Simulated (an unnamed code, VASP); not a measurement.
# PbCNI3 at 2 levels of theory: results, times and hardware

The system is a crystal of composition PbCNI3. A run at the r²SCAN level (6 atoms, 2×2×2 shifted k mesh) needed 4.0 min in VASP, with 1 MPI rank on an Intel Xeon Platinum 8375C (Ice Lake).

Cell: 6 atoms, space group P4mm, edges of 6.312, 6.312 and 6.283 Å, angles of 90°, 41.71 Å³ per atom. Single point with forces, stress and fields on a grid, run with VASP 6.6.1. Settings: plane waves to 660 eV with PAW (C, I, N, Pb_d); a 2×2×2 shifted k mesh; no spin polarisation. r²SCAN took 4.0 min with 1 MPI rank on an Intel Xeon Platinum 8375C (Ice Lake). Result: pressure −1.2 GPa, largest force 0.376 eV/Å.

The time of r²SCAN includes a first step with PBE, which took 48 s.

The cell is the same as above. Single point with forces, stress, populations and fields on a grid, computed with the unnamed code. Settings: plane waves to 420 eV with PAW; a 6×6×6 k mesh; spin-polarised; PBEsol. Result: no gap, pressure −1.5 GPa, largest force 0.449 eV/Å, net moment 1.61 μB.

Each step of the r²SCAN run was launched with `mpirun -np 1 vasp_std > vasp.out`.

Times are wall-clock times, each measured once on a host shared with other jobs, which makes it rough. Results belong to these settings; their convergence is not shown here.
